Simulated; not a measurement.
Timings for Au2Si2: PBE, RPA@PBE and more

Au2Si2 has 4 atoms, and is taken here as neutral and with spin multiplicity 3, which need not be its ground state. A run at the RPA@PBE/def2-TZVP level (154 basis functions) finished in 11 s, on 4 threads of an Arm Neoverse N1, building on an earlier run. Every run below took under a minute.

Neighbour distances: Au–Si 2.45 Å, Si–Si 2.29 Å. Single points, run with an electronic-structure code. Settings: def2-TZVP (154 functions); unrestricted; no search from other starts; core potential; started from an earlier run. Each run used 4 threads of an Arm Neoverse N1.

Method      Energy (hartree)  Correlation energy (hartree)  Wall time  Notes
PBE-D4      −850.29008        –                             4.7 s
revPBE-D4   −850.55738        –                             5.5 s
r²SCAN-D4   −850.54535        –                             16 s
HF          −847.39989        –                             6.5 s
PBE0-D4     −850.22227        –                             9.0 s
r²SCAN0-D4  −850.40019        –                             19 s
PBE-QIDH    −849.65588        –                             18 s       10 frozen orbitals
RPA@PBE     −848.81733        −1.49824                      11 s       10 frozen orbitals

No ratio to PBE-D4 is drawn for the higher levels, because of a start from an earlier run.

The RPA@PBE run was launched with:
    dft run in.yaml --threads 4 --pin off --events-out ev --progress --plain --max-ram 3916MiB

Each time is the wall time of a single run on a host shared with other jobs, which makes it rough. The program was a development build of December 2026, and later builds may differ in speed. The results hold for the settings shown, and need not be converged.
